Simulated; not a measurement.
# BNH4O2Cl: results and run times by method

BNH4O2Cl has 9 atoms, and is taken here as neutral and with spin multiplicity 2. A geometry optimisation at the BHLYP-D4/6-31G* level (87 basis functions) needed 66 s, on 4 threads of an Arm Neoverse V2. Every run below took under five minutes.

Neighbour distances at the start: B–Cl 1.83 Å, B–O 1.34 Å, O–H 0.96 Å, N–H 1.02 Å. No bond of normal length joins BH2O2Cl and NH2, which come within 2.92 Å. Geometry optimisation, computed with an electronic-structure code. Settings: 6-31G* (87 functions); unrestricted. BHLYP-D4 took 66 s on 4 threads of an Arm Neoverse V2. Result: energy −692.59613 hartree, dipole 4.52 D.

Neighbour distances at the start: B–Cl 1.84 Å, B–O 1.36 to 1.37 Å, O–H 0.98 Å, N–H 1.04 Å. No bond of normal length joins BH2O2Cl and NH2, which come within 2.93 Å. Geometry optimisation, computed with an electronic-structure code. Settings: 6-31G* (87 functions); unrestricted. PBE took 53 s on 2 threads of an Intel Xeon Platinum 8488C (Sapphire Rapids). Result: energy −692.23609 hartree, dipole 4.43 D.

The BHLYP-D4 run was launched with `dft run input.yaml --threads 4 --pin off --max-ram 5120MiB --backend cpu --events-out ev --progress --plain --runs-dir out`.

Times are wall-clock times, each measured once on a host shared with other jobs, which makes it rough. The times of the program are those of a development build of December 2026. Unless noted, its times include a search for a lower state from other starts. The results hold for the settings shown, and need not be converged.
